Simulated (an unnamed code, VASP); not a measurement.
# The cost of calculations on Au5Cu15

The system is a slab of composition Au5Cu15. A relaxation of the atoms at the r²SCAN+rVV10 level (20 atoms, 8×8×1 k mesh) took 13 min in the unnamed code, on 4 threads of an Intel Xeon at 2.5 GHz (Skylake/Cascade Lake).

Starting cell: 20 atoms, edges of 5.258, 5.258 and 22.586 Å, angles of 90°, 90° and 120°. Relaxation of the atoms, run with the unnamed code. Settings: plane waves to 500 eV with PAW (an earlier set); an 8×8×1 k mesh; no spin polarisation. r²SCAN+rVV10 took 13 min on 4 threads of an Intel Xeon at 2.5 GHz (Skylake/Cascade Lake). Result: no gap.

Another structure of this composition, at the start: 20 atoms, edges of 5.346, 5.346 and 22.729 Å, angles of 90°, 90° and 120°. Relaxation of the atoms, computed with VASP 6.6.1. Settings: plane waves to 520 eV with PAW (Au, Cu); a 6×6×1 k mesh; no spin polarisation; PBE. Result: no gap.

The r²SCAN+rVV10 run was launched with `dft run input.yaml --threads 4 --pin off --max-ram 12288MiB --backend cpu --events-out ev --progress --plain --runs-dir out`.

Times are wall-clock times, each measured once on a host shared with other jobs, which makes it rough. The unnamed code was a development build of December 2026, and later builds may differ in speed. The results hold for the settings shown, and need not be converged.
